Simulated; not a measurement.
What PBE and CCSDT(Q) cost for AlP

AlP has 2 atoms, and is taken here with a charge of −1 and with spin multiplicity 4, which need not be its ground state. A run at the CCSDT(Q)/aug-cc-pVDZ level (54 basis functions) finished in 74 s, on 1 thread of an Arm Neoverse V1. Every run below took under five minutes.

Neighbour distances: Al–P 2.13 Å. Single points, run with an electronic-structure code. Settings: unrestricted. Hardware for each run: 1 thread of an Arm Neoverse V1.

Method     Basis                       Energy (hartree)  Correlation energy (hartree)  Wall time  Notes
LDA        aug-cc-pVDZ (54 functions)  −581.39371        –                             6.5 s
PBE        aug-cc-pVDZ (54 functions)  −583.41998        –                             12 s
r²SCAN     aug-cc-pVDZ (54 functions)  −583.65924        –                             25 s       also forces
HF         aug-cc-pVDZ (54 functions)  −582.60092        –                             4.1 s
B3LYP      aug-cc-pVDZ (54 functions)  −583.74564        –                             18 s
CAM-B3LYP  aug-cc-pVDZ (54 functions)  −583.70960        –                             6.0 s
PBE0       aug-cc-pVDZ (54 functions)  −583.46981        –                             13 s       also forces
B2PLYP     aug-cc-pVDZ (54 functions)  −583.45674        –                             7.5 s      10 frozen orbitals
MP2        6-31G (26 functions)        −582.58070        −0.05780                      0.90 s     10 frozen orbitals
RPA@PBE    aug-cc-pVDZ (54 functions)  −582.86694        −0.28349                      15 s       10 frozen orbitals
CCSD(T)    aug-cc-pVDZ (54 functions)  −582.77824        −0.17732                      28 s       10 frozen orbitals; also forces
CCSDT(Q)   aug-cc-pVDZ (54 functions)  −582.78535        −0.18443                      74 s       10 frozen orbitals

No ratio to PBE/aug-cc-pVDZ is drawn for the higher levels, because of different settings or searches for a lower state. The highest filled level lies above zero in at least one run, where the extra charge is then held only by the finite basis. CCSDT(Q)/aug-cc-pVDZ lies 7.11 millihartree below CCSD(T)/aug-cc-pVDZ.

The CCSDT(Q)/aug-cc-pVDZ run was launched with:
    dft run in.yaml --threads 1 --pin off --events-out ev --progress --plain --max-ram 2393MiB

Times are wall-clock times, each measured once on a host shared with other jobs, which makes it rough. The program was a development build of December 2026, and later builds may differ in speed. Unless noted, its times include a search for a lower state from other starts. Results belong to these settings; their convergence is not shown here.
